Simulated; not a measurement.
# AlPH3Cl2F at 2 levels of theory: results, times and hardware

AlPH3Cl2F has 8 atoms, and is taken here as neutral and with spin multiplicity 1. A geometry optimisation at the B3LYP-D4/def2-SVP level (101 basis functions) finished in 21 s, on 2 threads of an Intel Xeon 6975P-C (Granite Rapids). Every run below took under a minute.

Neighbour distances at the start: Al–Cl 2.10 Å, Al–P 2.29 Å, P–H 1.43 Å, F–H 0.93 Å. No bond of normal length joins AlPH2Cl2 and HF, which come within 2.62 Å. Geometry optimisation, run with an electronic-structure code. Settings: def2-SVP (101 functions). B3LYP-D4 took 21 s on 2 threads of an Intel Xeon 6975P-C (Granite Rapids). Result: energy −1605.52572 hartree, dipole 2.82 D.

Neighbour distances at the start: Al–Cl 2.11 Å, Al–P 2.29 Å, P–H 1.44 Å, F–H 0.93 Å. No bond of normal length joins AlPH2Cl2 and HF, which come within 2.62 Å. Geometry optimisation, computed with an electronic-structure code. Settings: def2-SVP (101 functions). PBE took 22 s on 2 threads of an Arm Neoverse V2. Result: energy −1604.67224 hartree, dipole 2.70 D.

The B3LYP-D4 run was launched with `dft run input.yaml --threads 2 --pin off --max-ram 3072MiB --backend cpu --events-out ev --progress --plain --runs-dir out`.

Times are wall-clock times, each measured once on a host shared with other jobs, which makes it rough. The program was a development build of December 2026, and later builds may differ in speed. Unless noted, its times include a search for a lower state from other starts. The results hold for the settings shown, and need not be converged.
